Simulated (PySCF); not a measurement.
# Timings for C6H11GeP: B97-2 and PBE0

C6H11GeP (SMILES CC1C=C[P]([GeH3])C=C1) has 19 atoms, and is taken here as neutral and with spin multiplicity 1. An NMR calculation at the PBE0/pcSseg-1 level (222 basis functions) finished in 48 s in PySCF, on 1 thread of an Intel Xeon Platinum 8488C (Sapphire Rapids). Every run below took under a minute.

Neighbour distances include: Ge–P 2.33 Å, C–P 1.82 Å, C–C 1.34 to 1.54 Å, Ge–H 1.54 Å. NMR calculations, run with PySCF 2.14.0 (with in-house routines). Settings: pcSseg-1 (222 functions); density fitting. Each one ran with 1 thread of an Intel Xeon Platinum 8488C (Sapphire Rapids).

| Method | Mean C shielding (ppm) | Mean H shielding (ppm) | HOMO–LUMO gap (eV) | Wall time | Notes |
| --- | --- | --- | --- | --- | --- |
| B97-2 | 83.7 | 27.49 | 5.34 | 46 s |  |
| PBE0 | 82.5 | 27.26 | 5.65 | 48 s | continuum solvent, tetrahydrofuran |

No cost ratio is given, since the runs differ in settings.

Each time is the wall time of a single run on a host shared with other jobs, which makes it rough. Results belong to these settings; their convergence is not shown here.
